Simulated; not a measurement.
In4P4H14 at 3 levels of theory: results, times and hardware

In4P4H14 has 22 atoms, and is taken here with a charge of +1 and with spin multiplicity 2. A run at the PBE0-D4/def2-TZVP level (432 basis functions) finished in 15 s, on one NVIDIA H100 GPU and 2 threads of an AMD EPYC 7R13 (Zen 3).

Neighbour distances: In–P 2.59 to 2.71 Å, In–H 1.73 to 1.74 Å, P–H 1.43 to 1.44 Å. Single points, computed with an electronic-structure code. Settings: def2-TZVP (432 functions); unrestricted; no search from other starts; density fitting; core potential. Hardware for each run: one NVIDIA H100 GPU and 2 threads of an AMD EPYC 7R13 (Zen 3).

Method    Energy (hartree)  Wall time  Notes
PBE-D4    −2133.55856       13 s       started from an earlier run
BHLYP-D4  −2133.87602       14 s       started from an earlier run
PBE0-D4   −2133.67772       15 s

No ratio to PBE-D4 is drawn for BHLYP-D4 or PBE0-D4, because of different settings or a start from an earlier run.

The PBE0-D4 run was launched with:
    dft run in.yaml --threads 2 --pin off --events-out ev --progress --plain --max-ram 32768MiB --backend cuda --devices 0, --max-vram 18GiB

Times are wall-clock times, each measured once on a shared host, where other jobs can slow it. Other jobs may have used the GPU too. The times of the program are those of a development build of December 2026. The results hold for the settings shown, and need not be converged.
